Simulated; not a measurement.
# Timings for Cd7S6Cl2: PBE, RPA@PBE and more

Cd7S6Cl2 has 15 atoms, and is taken here as neutral and with spin multiplicity 1. A run at the RPA@PBE/def2-TZVP level (576 basis functions) took 10 s, on one NVIDIA H100 GPU and 2 threads of an AMD EPYC 7R13 (Zen 3), building on an earlier run.

Neighbour distances: Cd–Cd 3.19 to 3.59 Å, Cd–Cl 2.45 to 2.62 Å, Cd–S 2.32 to 2.92 Å. Single points, computed with an electronic-structure code. Settings: core potential. Each run used one NVIDIA H100 GPU and 2 threads of an AMD EPYC 7R13 (Zen 3).

| Method | Basis | Energy (hartree) | Correlation energy (hartree) | HOMO–LUMO gap (eV) | Dipole (D) | Wall time | Notes |
| --- | --- | --- | --- | --- | --- | --- | --- |
| PBE-D3(BJ)-ATM | def2-mTZVPP (447 functions) | −4483.23583 | – | – | – | 16 s | density fitting |
| r²SCAN-D4 | def2-TZVP (576 functions) | −4484.81945 | – | 2.49 | – | 4.6 s | no search from other starts; density fitting; started from an earlier run |
| HF | def2-TZVP (576 functions) | −4472.90298 | – | 9.05 | – | 3.5 s | no search from other starts; density fitting; started from an earlier run |
| CAM-B3LYP-D4 | def2-TZVP (576 functions) | −4484.48350 | – | 5.97 | – | 5.5 s | no search from other starts; density fitting; started from an earlier run |
| PBE0-D4 | def2-TZVP (576 functions) | −4483.46863 | – | 3.91 | 4.89 | 6.0 s | no search from other starts; density fitting; started from an earlier run; also forces |
| PBE-QIDH | def2-TZVP (576 functions) | −4481.91781 | – | – | – | 6.0 s | 40 frozen orbitals; no search from other starts; density fitting; started from an earlier run |
| MP2 | def2-TZVP (576 functions) | −4477.83752 | −4.93432 | – | – | 8.5 s | 40 frozen orbitals; no search from other starts; started from an earlier run |
| RPA@PBE | def2-TZVP (576 functions) | −4479.46672 | −6.85425 | – | – | 10 s | 40 frozen orbitals; no search from other starts; started from an earlier run |

No ratio to PBE-D3(BJ)-ATM/def2-mTZVPP is drawn for the higher levels, since the runs differ in settings.

The RPA@PBE/def2-TZVP run was launched with `dft run in.yaml --threads 2 --pin off --events-out ev --progress --plain --max-ram 22528MiB --backend cuda --devices 0, --max-vram 18GiB`.

Times are wall-clock times, each measured once on a host shared with other jobs, which makes it rough. Other jobs may have used the GPU too. The program was a development build of December 2026, and later builds may differ in speed. Unless noted, its times include a search for a lower state from other starts. Results belong to these settings; their convergence is not shown here.
